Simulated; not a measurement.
# How long does CCSD(T) take for SiN2H9Cl?

SiN2H9Cl has 13 atoms, and is taken here as neutral and with spin multiplicity 1. A run at the CCSD(T)/def2-TZVPP level (272 basis functions) needed 1.8 min, on 8 threads of an Arm Neoverse V1. Every run below took under five minutes.

Neighbour distances: Si–Cl 2.19 Å, Si–N 1.79 Å, Si–H 1.50 to 1.66 Å, N–H 1.01 to 1.12 Å. No bond of normal length joins SiNH5Cl and NH4, which come within 1.27 Å. The geometry comes from a search for a transition state. Single points, run with an electronic-structure code. Each run used 8 threads of an Arm Neoverse V1.

| Method | Basis | Energy (hartree) | Correlation energy (hartree) | HOMO–LUMO gap (eV) | Wall time | Notes |
| --- | --- | --- | --- | --- | --- | --- |
| BLYP-D4 | def2-TZVPP (272 functions) | −864.64579 | – | – | 1.4 s |  |
| PBE-D4 | def2-TZVPP (272 functions) | −864.21457 | – | – | 1.4 s |  |
| B97M-V | def2-TZVPP (272 functions) | −864.47866 | – | – | 6.0 s |  |
| r²SCAN-D4 | def2-TZVPP (272 functions) | −864.57188 | – | – | 2.8 s |  |
| HF | STO-3G (37 functions) | −852.77560 | – | – | 0.10 s |  |
| B3LYP-D4 | def2-TZVPP (272 functions) | −864.74999 | – | – | 1.8 s |  |
| PBE0-D4 | def2-TZVPP (272 functions) | −864.28997 | – | 6.26 | 2.1 s |  |
| ωB97M-V | def2-TZVPP (272 functions) | −864.57458 | – | – | 5.5 s |  |
| PBE-QIDH | def2-TZVPP (272 functions) | −864.10158 | – | – | 3.5 s | 12 frozen orbitals |
| MP2 | def2-QZVPP (524 functions) | −863.54026 | −0.89062 | – | 16 s | 12 frozen orbitals |
| RPA@PBE | def2-TZVPP (272 functions) | −863.95707 | −1.39128 | – | 3.4 s | 12 frozen orbitals |
| CCSD(T) | def2-TZVPP (272 functions) | −863.53515 | −0.91363 | – | 1.8 min | 12 frozen orbitals |

With matching settings and hardware, PBE-QIDH/def2-TZVPP took about 2.6 times as long as PBE-D4/def2-TZVPP, RPA@PBE/def2-TZVPP about 2.5 times and CCSD(T)/def2-TZVPP about 79 times. No ratio to PBE-D4/def2-TZVPP is drawn for MP2/def2-QZVPP, since the runs differ in settings.

The CCSD(T)/def2-TZVPP run was launched with `dft run in.yaml --threads 8 --pin off --events-out ev --progress --plain --max-ram 19148MiB`.

Times are wall-clock times, each measured once on a host shared with other jobs, which makes it rough. The program was a development build of December 2026, and later builds may differ in speed. Unless noted, its times include a search for a lower state from other starts. The results hold for the settings shown, and need not be converged.
